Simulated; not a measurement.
# Timings for InBSiH3F: HF and r²SCAN

InBSiH3F has 7 atoms, and is taken here as neutral and with spin multiplicity 1. A run at the r²SCAN-D4/def2-SVP level (87 basis functions) took 3.0 s, on 1 thread of an Arm Neoverse V2. Every run below took under ten seconds.

Neighbour distances include: In–Si 2.90 Å, In–F 2.34 Å, B–Si 1.99 Å, B–F 1.62 Å. Single points, computed with an electronic-structure code. Hardware for each run: 1 thread of an Arm Neoverse V2.
- r²SCAN-D4 (def2-SVP, 87 functions; no search from other starts; core potential): 3.0 s; energy −605.89795 hartree
- HF (STO-3G, 49 functions): 0.68 s; energy −6092.57608 hartree

No ratio is drawn from the two times, since the runs differ in settings.

The r²SCAN-D4/def2-SVP run was launched with `dft run input.yaml --threads 1 --pin off --max-ram 2610MiB --events-out events.jsonl --progress --plain --runs-dir runs`.

Each time is the wall time of a single run on a host shared with other jobs, which makes it rough. The program was a development build of December 2026, and later builds may differ in speed. Unless noted, its times include a search for a lower state from other starts. The results hold for the settings shown, and need not be converged.
